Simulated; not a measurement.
# How long does CCSD(T) take for CH5NOSn?

CH5NOSn (SMILES [H][O+]=[SnH][NH][CH2-]) has 9 atoms, and is taken here as neutral and with spin multiplicity 1. A run at the CCSD(T)/def2-SVP level (93 basis functions) needed 14 s, on 2 threads of an Arm Neoverse N1. Every run below took under a minute.

Neighbour distances include: Sn–O 2.07 Å, Sn–N 2.41 Å, C–N 1.27 Å, Sn–H 1.81 Å. Single points, run with an electronic-structure code. Settings: core potential. Each one ran with 2 threads of an Arm Neoverse N1.

| Method | Basis | Energy (hartree) | Correlation energy (hartree) | HOMO–LUMO gap (eV) | Dipole (D) | Wall time | Notes |
| --- | --- | --- | --- | --- | --- | --- | --- |
| PBE0 | def2-TZVPD (215 functions) | −385.26532 | – | 4.23 | 4.45 | 11 s | also forces |
| MP2 | def2-TZVPP (213 functions) | −384.44358 | −0.93883 | – | – | 8.4 s | 7 frozen orbitals |
| CCSD(T) | def2-SVP (93 functions) | −383.94453 | −0.65685 | – | – | 14 s | 7 frozen orbitals |

No ratio to PBE0/def2-TZVPD is drawn for MP2/def2-TZVPP or CCSD(T)/def2-SVP, since the runs differ in settings.

Another geometry was used too. Neighbour distances include: Sn–O 2.06 Å, Sn–N 2.54 Å, C–N 1.25 Å, Sn–H 1.91 Å. Single point, run with an electronic-structure code. Settings: def2-SVP (93 functions); no search from other starts; core potential. r²SCAN-D4 took 2.7 s on 2 threads of an Arm Neoverse N1. Result: energy −385.21666 hartree.

The CCSD(T)/def2-SVP run was launched with `dft run input.yaml --threads 2 --pin off --max-ram 4350MiB --events-out events.jsonl --progress --plain --runs-dir runs`.

Each time is the wall time of a single run on a shared host, where other jobs can slow it. The times of the program are those of a development build of December 2026. Unless noted, its times include a search for a lower state from other starts. The results hold for the settings shown, and need not be converged.
